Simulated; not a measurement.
# C2H10AlN at 12 levels of theory: results, times and hardware

C2H10AlN has 14 atoms, and is taken here as neutral and with spin multiplicity 1. A run at the CCSD(T)/def2-TZVPP level (275 basis functions) finished in 83 s, on 4 threads of an Intel Xeon Platinum 8488C (Sapphire Rapids). Every run below took under five minutes.

Neighbour distances: Al–N 1.89 Å, C–N 1.45 Å, Al–H 1.59 to 1.84 Å, C–H 1.09 to 1.10 Å. The geometry comes from a search for a transition state. Single points, computed with an electronic-structure code. Each run used 4 threads of an Intel Xeon Platinum 8488C (Sapphire Rapids).

| Method | Basis | Energy (hartree) | Correlation energy (hartree) | HOMO–LUMO gap (eV) | Wall time | Notes |
| --- | --- | --- | --- | --- | --- | --- |
| BLYP-D4 | def2-TZVPP (275 functions) | −379.36101 | – | – | 1.6 s |  |
| PBE-D4 | def2-TZVPP (275 functions) | −379.09518 | – | – | 1.5 s |  |
| B97M-V | def2-TZVPP (275 functions) | −379.35654 | – | – | 5.5 s |  |
| r²SCAN-D4 | def2-TZVPP (275 functions) | −379.30677 | – | – | 2.4 s |  |
| HF | STO-3G (34 functions) | −373.29311 | – | – | 0.10 s |  |
| B3LYP-D4 | def2-TZVPP (275 functions) | −379.46803 | – | – | 2.0 s |  |
| PBE0-D4 | def2-TZVPP (275 functions) | −379.13833 | – | 6.26 | 2.3 s |  |
| ωB97M-V | def2-TZVPP (275 functions) | −379.30563 | – | – | 5.5 s |  |
| B2PLYP | def2-TZVPP (275 functions) | −379.16749 | – | – | 4.2 s | 8 frozen orbitals |
| MP2 | def2-QZVPP (541 functions) | −378.66979 | −0.74408 | – | 21 s | 8 frozen orbitals |
| RPA@PBE | def2-TZVPP (275 functions) | −379.07954 | −1.21743 | – | 4.1 s | 8 frozen orbitals |
| CCSD(T) | def2-TZVPP (275 functions) | −378.68915 | −0.77807 | – | 83 s | 8 frozen orbitals |

At the same numerical settings on the same kind of machine, B2PLYP/def2-TZVPP took about 2.8 times as long as PBE-D4/def2-TZVPP, RPA@PBE/def2-TZVPP about 2.7 times and CCSD(T)/def2-TZVPP about 55 times. No ratio to PBE-D4/def2-TZVPP is drawn for MP2/def2-QZVPP, since the runs differ in settings.

The CCSD(T)/def2-TZVPP run was launched with `dft run in.yaml --threads 4 --pin off --events-out ev --progress --plain --max-ram 9574MiB`.

Each time is the wall time of a single run on a host shared with other jobs, which makes it rough. The program was a development build of December 2026, and later builds may differ in speed. Unless noted, its times include a search for a lower state from other starts. Results belong to these settings; their convergence is not shown here.
